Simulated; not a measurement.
# The cost of calculations on CH5FO2Si

CH5FO2Si (SMILES OC(O)(F)[SiH3]) has 10 atoms, and is taken here as neutral and with spin multiplicity 1. A run at the CCSD(T)/def2-TZVPP level (236 basis functions) needed 1.8 min, on 4 threads of an Arm Neoverse V2. Every run below took under five minutes.

Neighbour distances include: Si–C 1.93 Å, C–F 1.37 Å, C–O 1.37 to 1.39 Å, Si–H 1.48 to 1.49 Å. Single points, computed with an electronic-structure code. Each run used 4 threads of an Arm Neoverse V2.

| Method | Basis | Energy (hartree) | Correlation energy (hartree) | HOMO–LUMO gap (eV) | Dipole (D) | Wall time | Notes |
| --- | --- | --- | --- | --- | --- | --- | --- |
| PBE-D4 | def2-TZVPP (236 functions) | −580.57960 | – | 6.42 | 1.87 | 1.9 s | also forces |
| r²SCAN-D4 | def2-TZVPP (236 functions) | −580.86580 | – | 7.23 | 1.93 | 3.5 s | also forces |
| B3LYP-D4 | def2-TZVPP (236 functions) | −581.06256 | – | 8.29 | 1.96 | 3.3 s | also forces |
| PBE0-D4 | def2-TZVPP (236 functions) | −580.60903 | – | 8.78 | – | 2.2 s |  |
| ωB97X-V | def2-TZVPP (236 functions) | −580.88810 | – | 13.15 | – | 6.0 s |  |
| B2PLYP | def2-TZVPP (236 functions) | −580.72081 | – | – | – | 3.9 s | 9 frozen orbitals |
| MP2 | def2-QZVPP (448 functions) | −580.13249 | −1.10332 | – | – | 15 s | 9 frozen orbitals |
| CCSD(T) | def2-TZVPP (236 functions) | −580.09289 | −1.08577 | – | – | 1.8 min | 9 frozen orbitals |

With matching settings and hardware, r²SCAN-D4/def2-TZVPP took about 1.8 times as long as PBE-D4/def2-TZVPP, and B3LYP-D4/def2-TZVPP about 1.7 times. No ratio to PBE-D4/def2-TZVPP is drawn for the other higher levels, since the runs differ in settings.

The CCSD(T)/def2-TZVPP run was launched with `dft run in.yaml --threads 4 --pin off --events-out ev --progress --plain --max-ram 10444MiB`.

Each time is the wall time of a single run on a shared host, where other jobs can slow it. The times of the program are those of a development build of December 2026. Unless noted, its times include a search for a lower state from other starts. The results hold for the settings shown, and need not be converged.
